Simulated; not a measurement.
# What r²SCAN and CCSD(T) cost for C4H4F2O3

C4H4F2O3 (SMILES O=CCOC(=O)C(F)F) has 13 atoms, and is taken here as neutral and with spin multiplicity 1. A run at the CCSD(T)/def2-SVP level (146 basis functions) finished in 1.9 min, on 2 threads of an Arm Neoverse V2.

Neighbour distances: C–F 1.34 to 1.36 Å, C–O 1.20 to 1.42 Å, C–C 1.51 to 1.53 Å, C–H 1.10 to 1.12 Å. Single points, run with an electronic-structure code. Each one ran with 2 threads of an Arm Neoverse V2.

| Method | Basis | Energy (hartree) | Correlation energy (hartree) | Wall time | Notes |
| --- | --- | --- | --- | --- | --- |
| MP2 | def2-TZVPP (335 functions) | −579.31121 | −1.81488 | 26 s | 9 frozen orbitals |
| CCSD(T) | def2-SVP (146 functions) | −578.30474 | −1.50700 | 1.9 min | 9 frozen orbitals |

No ratio is drawn from the two times, since the runs differ in settings.

Another geometry was used too. Neighbour distances: C–F 1.35 Å, C–O 1.19 to 1.42 Å, C–C 1.52 to 1.54 Å, C–H 1.09 to 1.10 Å. Single point, run with an electronic-structure code. Settings: def2-SVP (146 functions); no search from other starts. r²SCAN-D4 took 3.3 s on 2 threads of an Arm Neoverse V2. Result: energy −579.44838 hartree, HOMO–LUMO gap 4.67 eV.

The CCSD(T)/def2-SVP run was launched with `dft run input.yaml --threads 2 --pin off --max-ram 5220MiB --events-out events.jsonl --progress --plain --runs-dir runs`.

Times are wall-clock times, each measured once on a shared host, where other jobs can slow it. The program was a development build of December 2026, and later builds may differ in speed. Unless noted, its times include a search for a lower state from other starts. Results belong to these settings; their convergence is not shown here.
